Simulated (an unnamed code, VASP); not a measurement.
# LiB13C2 at 2 levels of theory: results, times and hardware

The system is a periodic cell of composition LiB13C2. A run at the r²SCAN level (32 atoms, 7×7×7 k mesh) finished in 2.1 min in the unnamed code, on 1 thread of an Intel Xeon 6975P-C (Granite Rapids).

Cell: 32 atoms, space group Imma, edges of 7.304 Å, angles of 134.4°, 84.5° and 113.3°, 7.68 Å³ per atom. Single points with forces, stress, populations and field gradients, computed with the unnamed code. Settings: a 7×7×7 k mesh; no spin polarisation. Each run used 1 thread of an Intel Xeon 6975P-C (Granite Rapids).

| Method | Basis | Gap (eV) | Pressure (GPa) | Largest force (eV/Å) | Wall time |
| --- | --- | --- | --- | --- | --- |
| PBE | PAW, 420 eV | 2.61 | 1.3 | 0.305 | 74 s |
| r²SCAN | PAW, 500 eV | 2.85 | 0.0 | 0.126 | 2.1 min |

No cost ratio is given, since the runs differ in settings.

The cell is the same as above. Single point with forces, stress and field gradients, run with VASP 6.6.1. Settings: plane waves to 520 eV with PAW (B, C, Li_sv); a 7×7×7 k mesh; no spin polarisation. r²SCAN result: gap 2.85 eV, largest force 0.135 eV/Å.

The r²SCAN (unnamed code) run was launched with `dft run input.yaml --threads 1 --pin off --max-ram 2560MiB --backend cpu --events-out ev --progress --plain --runs-dir out`.

Times are wall-clock times, each measured once on a shared host, where other jobs can slow it. The unnamed code was a development build of December 2026, and later builds may differ in speed. Gaps are read on the k mesh, which can miss the band edges. The results hold for the settings shown, and need not be converged.
